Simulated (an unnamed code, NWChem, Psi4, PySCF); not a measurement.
# C4H8 at 20 levels of theory: results, times and hardware

C4H8 has 12 atoms, and is taken here as neutral and with spin multiplicity 1. A run at the CCSD(T)/cc-pVQZ level (460 basis functions) took 16 s in the unnamed code, on one NVIDIA H100 GPU and 2 threads of an AMD EPYC 7R13 (Zen 3).

Neighbour distances: C–C 1.54 Å, C–H 1.09 Å. Single points, computed with the unnamed code.

| Method | Basis | Energy (hartree) | Correlation energy (hartree) | HOMO–LUMO gap (eV) | Wall time | Hardware | Notes |
| --- | --- | --- | --- | --- | --- | --- | --- |
| BLYP | cc-pVQZ (460 functions) | −157.17851 | – | – | 3.9 s | 1 × NVIDIA H100 + 2 threads, AMD EPYC 7R13 (Zen 3) |  |
| PBE | cc-pVQZ (460 functions) | −157.05047 | – | 7.52 | 7.0 s | 1 × NVIDIA H100 + 2 threads, AMD EPYC 7R13 (Zen 3) |  |
| B97M-V | cc-pVQZ (460 functions) | −157.28273 | – | – | 6.5 s | 1 × NVIDIA H100 + 2 threads, AMD EPYC 7R13 (Zen 3) |  |
| r²SCAN | cc-pVQZ (460 functions) | −157.17197 | – | – | 3.2 s | 1 × NVIDIA H100 + 2 threads, AMD EPYC 7R13 (Zen 3) |  |
| HF | cc-pVQZ (460 functions) | −156.15942 | – | – | 23 s | 1 thread, AMD EPYC 7R13 (Zen 3) | unrestricted |
| B3LYP | cc-pVQZ (460 functions) | −157.28278 | – | – | 4.4 s | 1 × NVIDIA H100 + 2 threads, AMD EPYC 7R13 (Zen 3) |  |
| PBE0 | cc-pVQZ (460 functions) | −157.08016 | – | 9.60 | 3.6 s | 1 × NVIDIA H100 + 2 threads, AMD EPYC 7R13 (Zen 3) |  |
| ωB97M-V | cc-pVQZ (460 functions) | −157.18289 | – | 13.12 | 6.0 s | 1 × NVIDIA H100 + 2 threads, AMD EPYC 7R13 (Zen 3) |  |
| B2PLYP | cc-pVQZ (460 functions) | −157.13141 | – | – | 5.5 s | 1 × NVIDIA H100 + 2 threads, AMD EPYC 7R13 (Zen 3) | 4 frozen orbitals |
| RPA@PBE | cc-pVQZ (460 functions) | −157.36492 | −1.24301 | – | 6.0 s | 1 × NVIDIA H100 + 2 threads, AMD EPYC 7R13 (Zen 3) | 4 frozen orbitals |
| SC-NEVPT2(8,8) | cc-pVDZ (96 functions) | −156.66318 | – | – | 7.5 s | 1 × NVIDIA H100 + 2 threads, AMD EPYC 7R13 (Zen 3) | frozen core |
| CCSD(T) | cc-pVQZ (460 functions) | −156.95943 | −0.80001 | – | 16 s | 1 × NVIDIA H100 + 2 threads, AMD EPYC 7R13 (Zen 3) | 4 frozen orbitals |
| CCSDT(Q) | cc-pVDZ (96 functions) | −156.74938 | −0.64221 | – | 52 s | 1 × NVIDIA H100 + 2 threads, AMD EPYC 7R13 (Zen 3) | 4 frozen orbitals |
| CCSDTQ | STO-3G (28 functions) | −154.54694 | −0.27621 | – | 25 s | 1 × NVIDIA H100 + 2 threads, AMD EPYC 7R13 (Zen 3) | 4 frozen orbitals |

No ratio to PBE/cc-pVQZ is drawn for the higher levels, because of different settings or a GPU on a shared host.

Neighbour distances: C–C 1.54 Å, C–H 1.09 Å. Single points, run with Psi4 1.11. Settings: 6-31G* (72 functions).

| Method | Energy (hartree) | Correlation energy (hartree) | HOMO–LUMO gap (eV) | Hardware | Notes |
| --- | --- | --- | --- | --- | --- |
| PBE | −156.97859 | – | 9.01 | 1 thread, Intel Xeon Platinum 8488C (Sapphire Rapids) |  |
| r²SCAN | −157.09841 | – | 9.85 | 1 thread, AMD EPYC 9R45 (Zen 5) | also forces |
| HF | −156.09608 | – | 18.25 | 1 thread, Intel Xeon Platinum 8488C (Sapphire Rapids) | also forces |
| HSE06 | −157.02659 | – | 10.60 | 1 thread, Intel Xeon Platinum 8259CL (Cascade Lake) |  |
| DSD-PBEP86 | −156.81664 | – | – | 1 thread, Intel Xeon Platinum 8259CL (Cascade Lake) | 4 frozen orbitals; density fitting for correlation |
| MP2 | −156.61255 | −0.51647 | – | 1 thread, Intel Xeon Platinum 8488C (Sapphire Rapids) | 4 frozen orbitals |
| MP3 | −156.65166 | −0.55557 | – | 1 thread, Intel Xeon Platinum 8259CL (Cascade Lake) | 4 frozen orbitals |
| CCSD | −156.66048 | −0.56440 | – | 1 thread, Intel Xeon Platinum 8488C (Sapphire Rapids) | 4 frozen orbitals |

MP2 gives 92 % of the correlation energy of CCSD.

Another geometry was used too. Neighbour distances: C–C 1.54 Å, C–H 1.10 Å. NMR calculations, run with PySCF 2.14.0 (with in-house routines). Settings: pcSseg-2 (256 functions); density fitting. Each one ran with 1 thread of an Arm Neoverse V2.

| Method | Mean C shielding (ppm) | Mean H shielding (ppm) | HOMO–LUMO gap (eV) |
| --- | --- | --- | --- |
| PBE | 152.4 | 29.14 | 7.28 |
| PBE0 | 158.7 | 29.29 | 9.33 |

Neighbour distances: C–C 1.54 Å, C–H 1.09 Å. Single points, computed with NWChem 7.3.0. Settings: 6-31G* (72 functions).

| Method | Energy (hartree) | Correlation energy (hartree) | HOMO–LUMO gap (eV) | Hardware | Notes |
| --- | --- | --- | --- | --- | --- |
| revPBE | −157.15726 | – | 9.09 | 1 thread, AMD EPYC 9R14 (Zen 4) | also forces |
| r²SCAN | −157.09839 | – | 9.85 | 1 thread, AMD EPYC 9R14 (Zen 4) | also forces |
| HF | −156.09608 | – | 18.25 | 1 thread, AMD EPYC 9R45 (Zen 5) | also forces |
| PBE0 | −157.01467 | – | 11.41 | 1 thread, AMD EPYC 9R14 (Zen 4) | also forces |
| B2PLYP | −156.99762 | – | – | 1 thread, AMD EPYC 9R14 (Zen 4) | 4 frozen orbitals |
| MP2 | −156.61255 | −0.51647 | – | 1 thread, AMD EPYC 9R45 (Zen 5) | 4 frozen orbitals; also forces |
| MP3 | −156.65166 | −0.55557 | – | 1 thread, AMD EPYC 9R14 (Zen 4) | 4 frozen orbitals |
| CCSD(T) | −156.67724 | −0.58116 | – | 1 thread, AMD EPYC 9R45 (Zen 5) | 4 frozen orbitals |

MP2 gives 89 % of the correlation energy of CCSD(T).

The CCSD(T)/cc-pVQZ run was launched with `dft run in.yaml --threads 2 --pin off --events-out ev --progress --plain --max-ram 49920MiB --backend cuda --devices 0, --max-vram 37GiB`.

Times are wall-clock times, each measured once on a shared host, where other jobs can slow it. Other jobs may have used the GPU too. The times of the unnamed code are those of a development build of December 2026. Unless noted, its times include a search for a lower state from other starts. The results hold for the settings shown, and need not be converged.
